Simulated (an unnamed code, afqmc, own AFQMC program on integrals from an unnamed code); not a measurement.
# The cost of calculations on TiH

TiH has 2 atoms, and is taken here with a charge of +1 and with spin multiplicity 1. A run at the full CI/def2-TZVPP level (78 basis functions) needed 30 s in the unnamed code, on 1 thread of an AMD EPYC 7R13 (Zen 3).

Neighbour distances: Ti–H 1.76 Å. Single points, run with the unnamed code.

| Method | Basis | Energy (hartree) | Correlation energy (hartree) | Wall time | Hardware | Notes |
| --- | --- | --- | --- | --- | --- | --- |
| PBE | def2-TZVPP (78 functions) | −849.44660 | – | 18 s | 1 thread, AMD EPYC 7R13 (Zen 3) | unrestricted |
| revPBE | def2-TZVPP (78 functions) | −849.58336 | – | 25 s | 1 thread, AMD EPYC 7R13 (Zen 3) | unrestricted |
| r²SCAN | def2-TZVPP (78 functions) | −849.64091 | – | 39 s | 1 thread, AMD EPYC 7R13 (Zen 3) | unrestricted |
| HF | def2-TZVPP (78 functions) | −848.71190 | – | 10 s | 1 thread, AMD EPYC 7R13 (Zen 3) | unrestricted |
| B3LYP | def2-TZVPP (78 functions) | −849.70280 | – | 20 s | 1 thread, AMD EPYC 7R13 (Zen 3) | unrestricted |
| PBE0 | def2-TZVPP (78 functions) | −849.48106 | – | 8.5 s | 1 thread, AMD EPYC 7R13 (Zen 3) | unrestricted |
| ωB97M-V | def2-TZVPP (78 functions) | −849.62592 | – | 63 s | 1 thread, AMD EPYC 7R13 (Zen 3) | unrestricted |
| B2PLYP | def2-TZVPP (78 functions) | −849.43467 | – | 20 s | 1 thread, AMD EPYC 7R13 (Zen 3) | 9 frozen orbitals; unrestricted |
| MP2 | def2-TZVP (51 functions) | −848.91813 | −0.25533 | 3.1 s | 1 thread, Arm Neoverse V1 | 5 frozen orbitals; also forces |
| RPA@PBE | def2-TZVPP (78 functions) | −848.83722 | −0.15771 | 45 s | 1 thread, AMD EPYC 7R13 (Zen 3) | 9 frozen orbitals; unrestricted |
| CCSD(T) | def2-TZVPP (78 functions) | −848.75060 | −0.08548 | 19 s | 1 thread, AMD EPYC 7R13 (Zen 3) | 9 frozen orbitals |
| CCSD(T) | def2-QZVPP (123 functions) | −848.76977 | −0.08813 | 14 s | 1 × NVIDIA H100 + 1 thread, AMD EPYC 7R13 (Zen 3) | 9 frozen orbitals |
| CCSDT(Q) | def2-TZVPP (78 functions) | −848.75371 | −0.08859 | 31 s | 1 thread, AMD EPYC 7R13 (Zen 3) | 9 frozen orbitals |
| full CI | def2-TZVPP (78 functions) | −848.75378 | – | 30 s | 1 thread, AMD EPYC 7R13 (Zen 3) | 9 frozen orbitals |

On like hardware and at like settings, full CI/def2-TZVPP took about 1.6 times as long as CCSD(T)/def2-TZVPP. No ratio to CCSD(T)/def2-TZVPP is drawn for CCSDT(Q)/def2-TZVPP, because of possibly different loads on the hosts. ⟨S²⟩ of the unrestricted determinant reaches 1.01, against 0.00 for a pure spin state. CCSDT(Q)/def2-TZVPP lies 3.11 millihartree below CCSD(T)/def2-TZVPP.

The geometry is the same as above. Single point, run with afqmc (an in-house AFQMC program). Settings: def2-TZVP (51 functions); 4 correlated electrons; integrals made beforehand. AFQMC/CISD (phaseless, with the CISD trial state; statistical error 0.07 millihartree) result: energy −848.74247 hartree.

Another geometry was used too. Neighbour distances: Ti–H 1.70 Å. The geometry need not be a minimum. Single points, computed with the unnamed code. Settings: def2-TZVPP (78 functions). Hardware for each run: 1 thread of an Arm Neoverse V1.

| Method | Energy (hartree) | Wall time | Notes |
| --- | --- | --- | --- |
| PBE | −849.44746 | 41 s | unrestricted |
| SC-NEVPT2(2,2) | −848.72326 | 13 s | frozen core |

No ratio is drawn from the two times, since the runs differ in settings. ⟨S²⟩ of the unrestricted determinant reaches 1.00, against 0.00 for a pure spin state.

The full CI/def2-TZVPP run was launched with `dft run in.yaml --threads 1 --pin off --events-out ev --progress --plain --max-ram 2816MiB --backend cpu`.

Each time is the wall time of a single run on a host shared with other jobs, which makes it rough. Other jobs may have used the GPU too. The times of the unnamed code are those of a development build of December 2026. Unless noted, its times include a search for a lower state from other starts. The results hold for the settings shown, and need not be converged.
